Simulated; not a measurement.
# What r²SCAN and CCSD(T) cost for GaGeSbO

GaGeSbO (SMILES [Ga][O][Ge]#[Sb]) has 4 atoms, and is taken here as neutral and with spin multiplicity 3, which need not be its ground state. A run at the CCSD(T)/def2-SVP level (104 basis functions) finished in 3.4 min, on 1 thread of an AMD EPYC 7R43 (Zen 3). Every run below took under five minutes.

Neighbour distances: Ge–Sb 2.73 Å, Ge–O 1.78 Å, Ga–O 1.81 Å. Single point, run with an electronic-structure code. Settings: def2-SVP (104 functions); unrestricted; core potential. CCSD(T) (23 frozen orbitals) took 3.4 min on 1 thread of an AMD EPYC 7R43 (Zen 3). Result: energy −4312.91948 hartree, correlation energy −0.68616 hartree.

Another geometry was used too. Neighbour distances: Ge–Sb 2.68 Å, Ge–O 1.79 Å, Ga–O 1.79 Å. Single point, run with an electronic-structure code. Settings: def2-SVP (104 functions); unrestricted; no search from other starts; core potential. r²SCAN-D4 took 16 s on 1 thread of an AMD EPYC 7R43 (Zen 3). Result: energy −4316.85012 hartree.

The CCSD(T) run was launched with `dft run input.yaml --threads 1 --pin off --max-ram 2610MiB --events-out events.jsonl --progress --plain --runs-dir runs`.

Each time is the wall time of a single run on a shared host, where other jobs can slow it. The times of the program are those of a development build of December 2026. Unless noted, its times include a search for a lower state from other starts. Results belong to these settings; their convergence is not shown here.
